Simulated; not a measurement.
# How long does r²SCAN take for InBi3O?

The system is a crystal of composition InBi3O. A run at the r²SCAN level (5 atoms, 8×8×8 k mesh) needed 26 s, on 1 thread of an Intel Xeon 6975P-C (Granite Rapids). Every run below took under five minutes.

Cell: 5 atoms, space group I4mm, edges of 5.795 Å, angles of 113.8°, 113.8° and 101.1°, 29.50 Å³ per atom. Single points with forces and stress, computed with an electronic-structure code. Settings: an 8×8×8 k mesh; no spin polarisation. Hardware for each run: 1 thread of an Intel Xeon 6975P-C (Granite Rapids).
- PBE (plane waves to 420 eV with PAW; also bands on a path, DOS, Bader charges and populations): 90 s; no gap, pressure 0.0 GPa, largest force 0.001 eV/Å
- r²SCAN (plane waves to 500 eV with PAW): 26 s; no gap, pressure −1.7 GPa, largest force 0.498 eV/Å

No cost ratio is given, since the runs differ in settings.

The r²SCAN run was launched with `dft run input.yaml --threads 1 --pin off --max-ram 2560MiB --backend cpu --events-out ev --progress --plain --runs-dir out`.

Each time is the wall time of a single run on a shared host, where other jobs can slow it. The times of the program are those of a development build of December 2026. Results belong to these settings; their convergence is not shown here.
